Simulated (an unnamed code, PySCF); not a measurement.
# C4H6BCl2N at 3 levels of theory: results, times and hardware

C4H6BCl2N (SMILES CCC(C#N)B(Cl)Cl) has 14 atoms, and is taken here as neutral and with spin multiplicity 1. An NMR calculation at the PBE0/pcSseg-1 level (180 basis functions) finished in PySCF, on 1 thread of an Arm Neoverse V1.

Neighbour distances include: B–Cl 1.71 Å, C–N 1.14 Å, C–C 1.45 to 1.55 Å, B–C 1.61 Å. Single points, run with the unnamed code. Hardware for each run: 4 threads of an Arm Neoverse V1.

| Method | Basis | Energy (hartree) | Wall time | Notes |
| --- | --- | --- | --- | --- |
| r²SCAN-D4 | def2-SVP (150 functions) | −1155.45504 | 2.2 s | no search from other starts |
| HF | STO-3G (54 functions) | −1140.47152 | 0.24 s |  |

No ratio is drawn from the two times, since the runs differ in settings.

Another geometry was used too. Neighbour distances include: B–Cl 1.71 to 1.72 Å, C–N 1.14 Å, C–C 1.45 to 1.54 Å, B–C 1.61 Å. NMR calculation with field gradients, computed with PySCF 2.14.0 (with in-house routines). Settings: pcSseg-1 (180 functions); density fitting; PBE0. Result: mean C shielding 137.3 ppm, mean H shielding 30.09 ppm, HOMO–LUMO gap 7.14 eV.

The r²SCAN-D4/def2-SVP run was launched with `dft run input.yaml --threads 4 --pin off --max-ram 7830MiB --events-out events.jsonl --progress --plain --runs-dir runs`.

Times are wall-clock times, each measured once on a shared host, where other jobs can slow it. The times of the unnamed code are those of a development build of December 2026. Unless noted, its times include a search for a lower state from other starts. Results belong to these settings; their convergence is not shown here.
